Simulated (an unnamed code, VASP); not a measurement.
CsTlCl3: results and run times by method

The system is a crystal of composition CsTlCl3. A relaxation of cell and atoms at the r²SCAN+rVV10 level (10 atoms, 4×4×4 k mesh) took 43 min in VASP, with 1 MPI rank on an Intel Xeon (Emerald Rapids).

Starting cell: 10 atoms, space group Fm-3m, edges of 7.803 Å, angles of 60°, 33.59 Å³ per atom. Relaxation of cell and atoms, computed with VASP 6.6.1. Settings: plane waves to 550 eV with PAW (Cl, Cs_sv, Tl_d); a 4×4×4 k mesh; no spin polarisation. r²SCAN+rVV10 took 43 min with 1 MPI rank on an Intel Xeon (Emerald Rapids). Result: relaxed volume 33.81 Å³/atom, gap 1.07 eV.

The time of r²SCAN+rVV10 includes a first relaxation with PBE, which took 7.5 min.

Starting cell: 10 atoms, space group Fm-3m, edges of 7.900 Å, angles of 60°, 34.86 Å³ per atom. Relaxation of cell and atoms, run with the unnamed code. Settings: plane waves to 420 eV with PAW; a 4×4×4 k mesh; no spin polarisation. PBE result: relaxed volume 36.34 Å³/atom, gap 1.01 eV.

Each step of the r²SCAN+rVV10 run was launched with:
    mpirun -np 1 vasp_std > vasp.out

Times are wall-clock times, each measured once on a host shared with other jobs, which makes it rough. The unnamed code was a development build of December 2026. Gaps are read on the k mesh, which can miss the band edges. The results hold for the settings shown, and need not be converged.
